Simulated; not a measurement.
# How long does CCSD(T) take for C4H7F?

C4H7F (SMILES C[CH+][C](C)F) has 12 atoms, and is taken here with a charge of +1 and with spin multiplicity 2. A run at the CCSD(T)/def2-SVP level (105 basis functions) finished in 36 s, on 2 threads of an Intel Xeon at 2.7 GHz.

Neighbour distances: C–F 1.30 Å, C–C 1.42 to 1.47 Å, C–H 1.09 to 1.11 Å. Single points, computed with an electronic-structure code. Settings: unrestricted. Hardware for each run: 2 threads of an Intel Xeon at 2.7 GHz.
- PBE0 (def2-TZVPD, 251 functions; also forces): 11 s; energy −255.95744 hartree
- MP2 (def2-TZVPP, 253 functions; 5 frozen orbitals): 9.3 s; energy −255.65727 hartree, correlation energy −0.86900 hartree
- CCSD(T) (def2-SVP, 105 functions; 5 frozen orbitals): 36 s; energy −255.25988 hartree, correlation energy −0.77206 hartree

No ratio to PBE0/def2-TZVPD is drawn for MP2/def2-TZVPP or CCSD(T)/def2-SVP, since the runs differ in settings.

Another geometry was used too. Neighbour distances: C–F 1.31 Å, C–C 1.39 to 1.45 Å, C–H 1.08 to 1.10 Å. Single point, computed with an electronic-structure code. Settings: def2-SVP (105 functions); unrestricted; no search from other starts. r²SCAN-D4 took 4.2 s on 2 threads of an Intel Xeon at 2.7 GHz. Result: energy −255.81391 hartree.

The CCSD(T)/def2-SVP run was launched with `dft run input.yaml --threads 2 --pin off --max-ram 4350MiB --events-out events.jsonl --progress --plain --runs-dir runs`.

Times are wall-clock times, each measured once on a host shared with other jobs, which makes it rough. The times of the program are those of a development build of December 2026. Unless noted, its times include a search for a lower state from other starts. The results hold for the settings shown, and need not be converged.
